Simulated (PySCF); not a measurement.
# The cost of calculations on C3H5AlClF

C3H5AlClF (SMILES C=C[CH2][Al]([F])[Cl]) has 11 atoms, and is taken here as neutral and with spin multiplicity 1. An NMR calculation at the B3LYP/pcSseg-2 level (300 basis functions) needed 64 s in PySCF, on 1 thread of an Arm Neoverse N1. Every run below took under five minutes.

Neighbour distances include: Al–Cl 2.09 Å, Al–F 1.66 Å, Al–C 1.95 Å, C–C 1.34 to 1.49 Å. NMR calculations, run with PySCF 2.14.0 (with in-house routines). Settings: pcSseg-2 (300 functions); density fitting. Each one ran with 1 thread of an Arm Neoverse N1.
- LDA: 65 s; mean C shielding 80.1 ppm, mean H shielding 26.57 ppm, HOMO–LUMO gap 4.42 eV
- PBE: 80 s; mean C shielding 83.8 ppm, mean H shielding 27.10 ppm, HOMO–LUMO gap 4.49 eV
- B3LYP: 64 s; mean C shielding 83.4 ppm, mean H shielding 27.40 ppm, HOMO–LUMO gap 5.94 eV
- LC-ωPBE: 98 s; mean C shielding 90.1 ppm, mean H shielding 27.30 ppm, HOMO–LUMO gap 11.10 eV
- PBE0: 61 s; mean C shielding 88.4 ppm, mean H shielding 27.21 ppm, HOMO–LUMO gap 6.41 eV

With matching settings and hardware, B3LYP took about 0.80 times as long as PBE. A ratio under one can come from fewer iterations or a quieter host. No ratio to PBE is drawn for PBE0, because of possibly different loads on the hosts.

Times are wall-clock times, each measured once on a host shared with other jobs, which makes it rough. The results hold for the settings shown, and need not be converged.
